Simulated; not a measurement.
# CH3AlBrFTe: results and run times by method

CH3AlBrFTe has 8 atoms, and is taken here as neutral and with spin multiplicity 1. A run at the r²SCAN-D4/def2-SVP level (119 basis functions) needed 3.0 s, on 2 threads of an Arm Neoverse V1. Every run below took under ten seconds.

Neighbour distances include: Te–Br 2.60 Å, Al–Te 2.60 Å, Al–Br 2.54 Å, Al–F 1.65 Å. Single points, run with an electronic-structure code. Hardware for each run: 2 threads of an Arm Neoverse V1.

| Method | Basis | Energy (hartree) | Wall time | Notes |
| --- | --- | --- | --- | --- |
| r²SCAN-D4 | def2-SVP (119 functions) | −3224.00933 | 3.0 s | no search from other starts; core potential |
| HF | STO-3G (67 functions) | −9468.15222 | 0.77 s |  |

No ratio is drawn from the two times, since the runs differ in settings.

The r²SCAN-D4/def2-SVP run was launched with `dft run input.yaml --threads 2 --pin off --max-ram 4350MiB --events-out events.jsonl --progress --plain --runs-dir runs`.

Each time is the wall time of a single run on a shared host, where other jobs can slow it. The program was a development build of December 2026, and later builds may differ in speed. Unless noted, its times include a search for a lower state from other starts. The results hold for the settings shown, and need not be converged.
